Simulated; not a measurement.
# Timings for CH7NSi2: r²SCAN and PBE0

CH7NSi2 has 11 atoms, and is taken here as neutral and with spin multiplicity 3, which need not be its ground state. A run at the PBE0/def2-TZVPD level (223 basis functions) needed 13 s, on 2 threads of an Intel Xeon Platinum 8375C (Ice Lake). Every run below took under a minute.

Neighbour distances include: Si–Si 2.62 Å, Si–N 1.75 Å, Si–C 1.90 Å, Si–H 1.50 Å. Single point, run with an electronic-structure code. Settings: def2-TZVPD (223 functions); unrestricted. PBE0 took 13 s on 2 threads of an Intel Xeon Platinum 8375C (Ice Lake). Result: energy −675.60687 hartree.

Another geometry was used too. Neighbour distances include: Si–Si 2.70 Å, Si–N 1.74 Å, Si–C 1.91 Å, Si–H 1.46 Å. Single point, computed with an electronic-structure code. Settings: def2-SVP (99 functions); unrestricted; no search from other starts. r²SCAN-D4 took 4.8 s on 2 threads of an Intel Xeon Platinum 8375C (Ice Lake). Result: energy −675.53766 hartree.

The PBE0/def2-TZVPD run was launched with `dft run input.yaml --threads 2 --pin off --max-ram 4350MiB --events-out events.jsonl --progress --plain --runs-dir runs`.

Each time is the wall time of a single run on a shared host, where other jobs can slow it. The program was a development build of December 2026, and later builds may differ in speed. Unless noted, its times include a search for a lower state from other starts. The results hold for the settings shown, and need not be converged.
